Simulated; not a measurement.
W24S48O: results and run times by method

The system is a supercell of composition W24S48O with a charge of −1 per cell. A run at the HSE06 level (73 atoms, 1×1×1 shifted k mesh) needed 62 s, on one NVIDIA H100 GPU and 4 threads of an AMD EPYC 7R13 (Zen 3), building on an earlier run.

Cell: 73 atoms, edges of 10.833, 10.833 and 12.165 Å, angles of 90°, 90° and 120°, 16.93 Å³ per atom. Single points with forces, computed with an electronic-structure code. Settings: spin-polarised; total moment held. Each one ran with one NVIDIA H100 GPU and 4 threads of an AMD EPYC 7R13 (Zen 3).

Method  Basis                         k mesh         Gap (eV)  Largest force (eV/Å)  Net moment (μB)  Wall time  Notes
PBE     PAW (an earlier set), 420 eV  1×1×1 shifted  0.08      0.026                 1.00             3.4 s      started from an earlier run
r²SCAN  PAW (an earlier set), 500 eV  2×2×2 shifted  none      1.195                 1.00             21 s
HSE06   PAW (an earlier set), 420 eV  1×1×1 shifted  0.41      1.158                 1.00             62 s       started from an earlier run; also populations, field gradients and analysis of states

No ratio to PBE is drawn for r²SCAN or HSE06, since the runs differ in settings. The gap is 0.33 eV wider with HSE06 than with PBE. At one k point in this cell, the results of HSE06 may be off.

Each time is the wall time of a single run on a host shared with other jobs, which makes it rough. Other jobs may have used the GPU too. The program was a development build of December 2026, and later builds may differ in speed. With spin, its times can include a search for a lower state. Gaps lie between the cell's highest filled and lowest empty level on the k mesh. Results belong to these settings; their convergence is not shown here.
